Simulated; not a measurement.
# What PBE and CCSD(T) cost for C4H13NbO5

C4H13NbO5 has 23 atoms, and is taken here as neutral and with spin multiplicity 1. A run at the CCSD(T)/def2-TZVP level (388 basis functions) finished in 34 s, on one NVIDIA H100 GPU and 4 threads of an AMD EPYC 7R13 (Zen 3). Every run below took under a minute.

Neighbour distances: Nb–O 1.89 to 1.94 Å, C–O 1.37 to 1.39 Å, O–H 0.96 Å, C–H 1.10 to 1.11 Å. Single points, computed with an electronic-structure code. Settings: core potential. Each run used one NVIDIA H100 GPU and 4 threads of an AMD EPYC 7R13 (Zen 3).

| Method | Basis | Energy (hartree) | Dipole (D) | Wall time | Notes |
| --- | --- | --- | --- | --- | --- |
| LDA | def2-TZVPP | −589.51765 | 0.44 | 2.2 s | also forces |
| PBE-D4 | def2-TZVPP | −593.22510 | 0.39 | 2.6 s | also forces |
| B97M-V | def2-TZVPP | −593.69615 | 0.34 | 4.8 s | also forces |
| r²SCAN-D4 | def2-TZVPP | −593.55937 | 0.38 | 3.1 s | also forces |
| B3LYP-D4 | def2-TZVPP | −593.85580 | 0.39 | 2.7 s | also forces |
| PBE0-D4 | def2-TZVPP | −593.19055 | 0.39 | 4.0 s | also forces |
| ωB97M-V | def2-TZVPP | −593.48931 | 0.36 | 4.3 s | also forces |
| B2PLYP | def2-TZVPP | −593.31804 | – | 4.4 s |  |
| MP2 | def2-TZVPP | −592.50904 | – | 2.8 s |  |
| CCSD(T) | def2-TZVP (388 functions) | −592.53125 | – | 34 s |  |

No ratio to PBE-D4/def2-TZVPP is drawn for the higher levels, because of different settings or a GPU on a shared host.

Each time is the wall time of a single run on a shared host, where other jobs can slow it. Other jobs may have used the GPU too. The program was a development build of December 2026, and later builds may differ in speed. Unless noted, its times include a search for a lower state from other starts. The results hold for the settings shown, and need not be converged.
